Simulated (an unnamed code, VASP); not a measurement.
# Zr3TiB4 at 2 levels of theory: results, times and hardware

The system is a crystal of composition Zr3TiB4. A run at the r²SCAN level (8 atoms, 8×8×6 k mesh) finished in 14 min in VASP, with 1 MPI rank on an Intel Xeon.

Starting cell: 8 atoms, space group P-4m2, edges of 4.183, 4.183 and 6.264 Å, angles of 90°, 13.70 Å³ per atom. Relaxation of cell and atoms, computed with the unnamed code. Settings: plane waves to 420 eV with PAW; a 4×4×3 k mesh; no spin polarisation; PBE. Result: relaxed volume 16.52 Å³/atom, no gap.

Another cell: 8 atoms, space group P-4m2, edges of 4.399, 4.399 and 5.943 Å, angles of 90°, 14.38 Å³ per atom. Single point with forces and stress, computed with VASP 6.6.1. Settings: plane waves to 550 eV with PAW (B, Ti_sv, Zr_sv); an 8×8×6 k mesh; no spin polarisation. r²SCAN took 14 min with 1 MPI rank on an Intel Xeon. Result: no gap, pressure 0.1 GPa, largest force 0.046 eV/Å.

The time of r²SCAN includes a first step with PBE, which took 4.0 min.

Each step of the r²SCAN run was launched with `mpirun -np 1 vasp_std > vasp.out`.

Times are wall-clock times, each measured once on a host shared with other jobs, which makes it rough. The unnamed code was a development build of December 2026. The results hold for the settings shown, and need not be converged.
